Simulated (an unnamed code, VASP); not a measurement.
# What r²SCAN cost for Ag2SnAs2

The system is a crystal of composition Ag2SnAs2. A relaxation of cell and atoms at the r²SCAN+rVV10 level (10 atoms, 6×6×6 k mesh) took 4.5 min in the unnamed code, on 4 threads of an Arm Neoverse V1.

Starting cell: 10 atoms, space group Ibam, edges of 6.845 Å, angles of 118.4°, 91° and 120.5°, 22.86 Å³ per atom. Relaxation of cell and atoms, computed with the unnamed code. Settings: plane waves to 500 eV with PAW; a 6×6×6 k mesh; no spin polarisation. r²SCAN+rVV10 took 4.5 min on 4 threads of an Arm Neoverse V1. Result: relaxed volume 23.38 Å³/atom, no gap.

The cell is the same as at the start above. Single point with forces, stress and fields on a grid, computed with VASP 6.6.1. Settings: plane waves to 500 eV with PAW (Ag, As, Sn_d); a 6×6×6 k mesh; no spin polarisation; PBEsol. Result: no gap, pressure 0.1 GPa, largest force 0.013 eV/Å.

The r²SCAN+rVV10 run was launched with `dft run input.yaml --threads 4 --pin off --max-ram 4608MiB --backend cpu --events-out ev --progress --plain --runs-dir out`.

Each time is the wall time of a single run on a shared host, where other jobs can slow it. The times of the unnamed code are those of a development build of December 2026. Results belong to these settings; their convergence is not shown here.
